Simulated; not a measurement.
How long does PBE0 take for C2AgNO?

C2AgNO has 5 atoms, and is taken here with a charge of +1 and with spin multiplicity 2. A run at the PBE0-D4/def2-TZVP level (164 basis functions) finished in 5.5 s, on 2 threads of an AMD EPYC 9R45 (Zen 5), building on an earlier run. Every run below took under ten seconds.

Neighbour distances: Ag–C 2.02 to 2.04 Å, C–O 1.12 Å, C–N 1.16 Å. Single points, computed with an electronic-structure code. Settings: def2-TZVP (164 functions); unrestricted; no search from other starts; core potential; started from an earlier run. Hardware for each run: 2 threads of an AMD EPYC 9R45 (Zen 5).

Method     Energy (hartree)  Wall time
PBE-D4     −352.66951        1.9 s
r²SCAN-D4  −352.81895        3.7 s
PBE0-D4    −352.62560        5.5 s

No ratio to PBE-D4 is drawn for r²SCAN-D4 or PBE0-D4, because of a start from an earlier run.

The PBE0-D4 run was launched with:
    dft run in.yaml --threads 2 --pin off --events-out ev --progress --plain --max-ram 4352MiB

Times are wall-clock times, each measured once on a host shared with other jobs, which makes it rough. The times of the program are those of a development build of December 2026. The results hold for the settings shown, and need not be converged.
